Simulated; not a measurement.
The cost of calculations on Si24TeO47

The system is a supercell of composition Si24TeO47 with a charge of +1 per cell. A relaxation of the atoms at the HSE06 level (72 atoms, 1×1×1 shifted k mesh) took 93 s, on one NVIDIA GB300 GPU and 8 threads of an Arm Neoverse V2.

Starting cell: 72 atoms, edges of 9.902, 9.902 and 10.886 Å, angles of 90°, 90° and 120°, 12.84 Å³ per atom. Relaxation of the atoms, computed with an electronic-structure code. Further output: populations and analysis of states. Settings: plane waves to 420 eV with PAW; a 1×1×1 shifted k mesh; spin-polarised; symmetry off. HSE06 took 93 s on one NVIDIA GB300 GPU and 8 threads of an Arm Neoverse V2. Result: gap 2.34 eV, net moment 1.00 μB.

Starting cell: 72 atoms, edges of 9.902, 9.902 and 10.886 Å, angles of 90°, 90° and 120°, 12.84 Å³ per atom. Its atoms' positions may differ from those above. Relaxation of the atoms, computed with an electronic-structure code. Further output: populations. Settings: plane waves to 420 eV with PAW; a 1×1×1 shifted k mesh; spin-polarised; symmetry off. PBEsol took 20 s on one NVIDIA GB300 GPU and 8 threads of an Arm Neoverse V2. Result: gap 0.89 eV, net moment 1.00 μB.

The HSE06 run was launched with:
    dft run in.yaml --threads 8 --pin off --max-ram 118750MiB --runs-dir r --events-out ev --progress --plain --backend cuda --devices 0,

Times are wall-clock times, each measured once on a shared host, where other jobs can slow it. Other jobs may have used the GPU too. The times of the program are those of a development build of December 2026. With spin, its times can include a search for a lower state. Gaps lie between the cell's highest filled and lowest empty level on the k mesh. The 1×1×1 mesh is coarse, and a denser one would cost more. Results belong to these settings; their convergence is not shown here.
